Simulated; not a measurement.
# SrIn2Te2S2 at 2 levels of theory: results, times and hardware

The system is a crystal of composition SrIn2Te2S2. A run at the r²SCAN level (7 atoms, 6×6×6 k mesh) took 85 s, on 1 thread of an Arm Neoverse V2. Every run below took under five minutes.

Starting cell: 7 atoms, space group Amm2, edges of 6.937, 5.629 and 5.629 Å, angles of 72°, 90° and 90°, 29.86 Å³ per atom. Relaxation of cell and atoms, run with an electronic-structure code. Settings: plane waves to 420 eV with PAW; a 2×2×2 k mesh; no spin polarisation. PBE took 54 s on 1 thread of an Arm Neoverse V2. Result: relaxed volume 28.32 Å³/atom, no gap.

Another cell: 7 atoms, space group Amm2, edges of 5.072, 6.688 and 6.688 Å, angles of 65.8°, 90° and 90°, 29.56 Å³ per atom. Single point with forces and stress, computed with an electronic-structure code. Settings: plane waves to 500 eV with PAW; a 6×6×6 k mesh; no spin polarisation. r²SCAN took 85 s on 1 thread of an Arm Neoverse V2. Result: no gap, pressure −0.8 GPa, largest force 0.200 eV/Å.

The r²SCAN run was launched with `dft run input.yaml --threads 1 --pin off --max-ram 2560MiB --backend cpu --events-out ev --progress --plain --runs-dir out`.

Times are wall-clock times, each measured once on a shared host, where other jobs can slow it. The program was a development build of December 2026, and later builds may differ in speed. The 2×2×2 mesh is coarse, and a denser one would cost more. Results belong to these settings; their convergence is not shown here.
